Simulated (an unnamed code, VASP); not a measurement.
# NiPO3: results and run times by method

The system is a crystal of composition NiPO3. A run at the r²SCAN level (10 atoms, 7×7×7 k mesh) took 1.8 min in the unnamed code, on 1 thread of an Intel Xeon Platinum 8488C (Sapphire Rapids), building on an earlier run.

Cell: 10 atoms, space group R-3c, edges of 4.665, 4.665 and 5.213 Å, angles of 116.6°, 116.6° and 60°, 8.41 Å³ per atom. Single point with forces, stress, bands on a path, DOS, Bader charges, populations and fields on a grid, run with the unnamed code. Settings: plane waves to 500 eV with PAW; a 7×7×7 k mesh; no spin polarisation; started from an earlier run. r²SCAN took 1.8 min on 1 thread of an Intel Xeon Platinum 8488C (Sapphire Rapids). Result: no gap, pressure 98.2 GPa, largest force 11.688 eV/Å.

The forces show that the atoms are well away from equilibrium.

Another cell: 10 atoms, space group R-3c, edges of 5.064, 5.064 and 6.271 Å, angles of 113.8°, 113.8° and 60°, 12.32 Å³ per atom. Single point with forces, stress and fields on a grid, computed with VASP 6.6.1. Settings: plane waves to 600 eV with PAW (Ni, O, P); a 7×7×7 k mesh; no spin polarisation; LDA. Result: no gap, pressure 17.2 GPa, largest force 7.791 eV/Å.

The forces show that the atoms are well away from equilibrium.

The r²SCAN run was launched with `dft run input.yaml --threads 1 --pin off --max-ram 2560MiB --backend cpu --events-out ev --progress --plain --runs-dir out`.

Times are wall-clock times, each measured once on a host shared with other jobs, which makes it rough. The times of the unnamed code are those of a development build of December 2026. Results belong to these settings; their convergence is not shown here.
